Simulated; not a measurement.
How long does PBE0 take for C10H25GeN?

C10H25GeN has 37 atoms, and is taken here as neutral and with spin multiplicity 3, which need not be its ground state. A run at the PBE0-D4/def2-SVP level (311 basis functions) finished in 38 s, on 4 threads of an Arm Neoverse V2. Every run below took under a minute.

Neighbour distances include: Ge–N 1.86 Å, Ge–C 1.97 to 1.98 Å, C–N 1.47 Å, C–C 1.53 to 1.54 Å. Single points, run with an electronic-structure code. Settings: def2-SVP (311 functions); unrestricted; no search from other starts. Each one ran with 4 threads of an Arm Neoverse V2.

Method     Energy (hartree)  Wall time  Notes
PBE-D4     −2526.18825       19 s       started from an earlier run
r²SCAN-D4  −2526.82437       42 s       started from an earlier run
PBE0-D4    −2526.32388       38 s

No ratio to PBE-D4 is drawn for r²SCAN-D4 or PBE0-D4, because of different settings or a start from an earlier run.

The PBE0-D4 run was launched with:
    dft run in.yaml --threads 4 --pin off --events-out ev --progress --plain --max-ram 6963MiB

Each time is the wall time of a single run on a shared host, where other jobs can slow it. The times of the program are those of a development build of December 2026. The results hold for the settings shown, and need not be converged.
